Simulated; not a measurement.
# How long does PBE0 take for C2H8AsN?

C2H8AsN has 12 atoms, and is taken here as neutral and with spin multiplicity 3, which need not be its ground state. A run at the PBE0-D4/def2-TZVP level (189 basis functions) finished in 12 s, on 4 threads of an Arm Neoverse N1. Every run below took under a minute.

Neighbour distances: As–N 1.87 Å, C–N 1.45 Å, As–H 1.53 to 1.55 Å, C–H 1.10 to 1.11 Å. Single points, computed with an electronic-structure code. Settings: def2-TZVP (189 functions); unrestricted; no search from other starts. Each one ran with 4 threads of an Arm Neoverse N1.

| Method | Energy (hartree) | Wall time | Notes |
| --- | --- | --- | --- |
| PBE-D4 | −2371.00037 | 7.0 s | started from an earlier run |
| r²SCAN-D4 | −2371.41949 | 15 s | started from an earlier run |
| PBE0-D4 | −2371.07607 | 12 s |  |

No ratio to PBE-D4 is drawn for r²SCAN-D4 or PBE0-D4, because of different settings or a start from an earlier run.

The PBE0-D4 run was launched with `dft run in.yaml --threads 4 --pin off --events-out ev --progress --plain --max-ram 3916MiB`.

Times are wall-clock times, each measured once on a shared host, where other jobs can slow it. The program was a development build of December 2026, and later builds may differ in speed. The results hold for the settings shown, and need not be converged.
